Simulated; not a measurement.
# How long does r²SCANh take for CH5BFSSb?

CH5BFSSb (SMILES F[B]([SbH2])CS) has 10 atoms, and is taken here as neutral and with spin multiplicity 1. A geometry optimisation at the r²SCANh/def2-SVP level (111 basis functions) finished in 78 s, on 2 threads of an AMD EPYC 7R13 (Zen 3). Every run below took under five minutes.

Neighbour distances at the start include: B–Sb 2.22 Å, C–S 1.82 Å, B–F 1.49 Å, B–C 1.53 Å. Geometry optimisations, computed with an electronic-structure code. Settings: def2-SVP (111 functions); core potential.
- PBE-D4: 89 s on 2 threads of an Arm Neoverse N1; energy −803.67296 hartree, dipole 1.61 D
- r²SCANh: 78 s on 2 threads of an AMD EPYC 7R13 (Zen 3); energy −803.99458 hartree, dipole 1.58 D

No cost ratio is given, since the runs differ in hardware.

The r²SCANh run was launched with `dft run input.yaml --threads 2 --pin off --max-ram 3072MiB --backend cpu --events-out ev --progress --plain --runs-dir out`.

Each time is the wall time of a single run on a shared host, where other jobs can slow it. The times of the program are those of a development build of December 2026. Unless noted, its times include a search for a lower state from other starts. The results hold for the settings shown, and need not be converged.
